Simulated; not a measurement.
CH7BSiTe at 2 levels of theory: results, times and hardware

CH7BSiTe (SMILES B[SiH2]C[TeH]) has 11 atoms, and is taken here as neutral and with spin multiplicity 3, which need not be its ground state. A run at the B2PLYP/def2-mTZVPP level (136 basis functions) finished in 22 s, on 4 threads of an Arm Neoverse V2. Every run below took under a minute.

Neighbour distances include: C–Te 2.15 Å, Si–C 1.88 Å, B–Si 2.01 Å, Te–H 1.66 Å. Single points, computed with an electronic-structure code. Settings: unrestricted. Each one ran with 4 threads of an Arm Neoverse V2.

Method  Basis                         Energy (hartree)  Wall time  Notes
ωB97X   ANO-RCC-VTZP (260 functions)  −7151.14253       55 s
B2PLYP  def2-mTZVPP (136 functions)   −624.03957        22 s       11 frozen orbitals; density fitting; core potential; also forces

No cost ratio is given, since the runs differ in settings.

The B2PLYP/def2-mTZVPP run was launched with:
    dft run in.yaml --threads 4 --pin off --events-out ev --progress --plain --max-ram 10444MiB

Times are wall-clock times, each measured once on a host shared with other jobs, which makes it rough. The program was a development build of December 2026, and later builds may differ in speed. Unless noted, its times include a search for a lower state from other starts. The results hold for the settings shown, and need not be converged.
